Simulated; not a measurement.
# What PBE and PBE0 cost for C6H21Ge3N3

C6H21Ge3N3 has 33 atoms, and is taken here with a charge of +1 and with spin multiplicity 2. A run at the PBE0-D4/def2-SVP level (327 basis functions) finished in 19 s, on 4 threads of an Intel Xeon 6975P-C (Granite Rapids), building on an earlier run. Every run below took under a minute.

Neighbour distances: Ge–N 1.85 to 1.91 Å, Ge–C 1.94 to 1.95 Å, N–H 1.03 Å, C–H 1.11 Å. Single points, run with an electronic-structure code. Settings: def2-SVP (327 functions); unrestricted; no search from other starts; started from an earlier run. Hardware for each run: 4 threads of an Intel Xeon 6975P-C (Granite Rapids).

| Method | Energy (hartree) | Wall time |
| --- | --- | --- |
| PBE-D4 | −6633.89908 | 9.5 s |
| PBE0-D4 | −6634.12025 | 19 s |

No cost ratio is given, because of a start from an earlier run.

The PBE0-D4 run was launched with `dft run in.yaml --threads 4 --pin off --events-out ev --progress --plain --max-ram 6963MiB`.

Times are wall-clock times, each measured once on a shared host, where other jobs can slow it. The times of the program are those of a development build of December 2026. The results hold for the settings shown, and need not be converged.
